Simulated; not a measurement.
# How long does HSE06 take for Cs7CaSn8I24?

The system is a supercell of composition Cs7CaSn8I24. A run at the HSE06 level (40 atoms, 1×1×1 shifted k mesh) needed 53 s, on one NVIDIA GB200 GPU and 8 threads of an Arm Neoverse V2. Every run below took under a minute.

Cell: 40 atoms, edges of 12.314 Å, angles of 90°, 46.69 Å³ per atom. Single point with forces, populations and analysis of states, computed with an electronic-structure code. Settings: plane waves to 420 eV with PAW; a 1×1×1 shifted k mesh; spin-polarised; symmetry off. HSE06 took 53 s on one NVIDIA GB200 GPU and 8 threads of an Arm Neoverse V2. Result: largest force 0.091 eV/Å.

At one k point in this cell, the results of HSE06 may be off.

Starting cell: 40 atoms, edges of 12.314 Å, angles of 90°, 46.69 Å³ per atom. Its atoms' positions may differ from those above. Relaxation of the atoms, run with an electronic-structure code. Further output: populations. Settings: plane waves to 420 eV with PAW; a 1×1×1 shifted k mesh; spin-polarised; symmetry off. PBEsol took 23 s on one NVIDIA GB200 GPU and 8 threads of an Arm Neoverse V2. Result: gap 0.13 eV, net moment 1.00 μB.

The HSE06 run was launched with `dft run in.yaml --threads 8 --pin off --max-ram 118750MiB --runs-dir r --events-out ev --progress --plain --backend cuda --devices 0, --max-vram 170GiB`.

Each time is the wall time of a single run on a host shared with other jobs, which makes it rough. Other jobs may have used the GPU too. The times of the program are those of a development build of December 2026. With spin, its times can include a search for a lower state. Gaps lie between the cell's highest filled and lowest empty level on the k mesh. The results hold for the settings shown, and need not be converged.
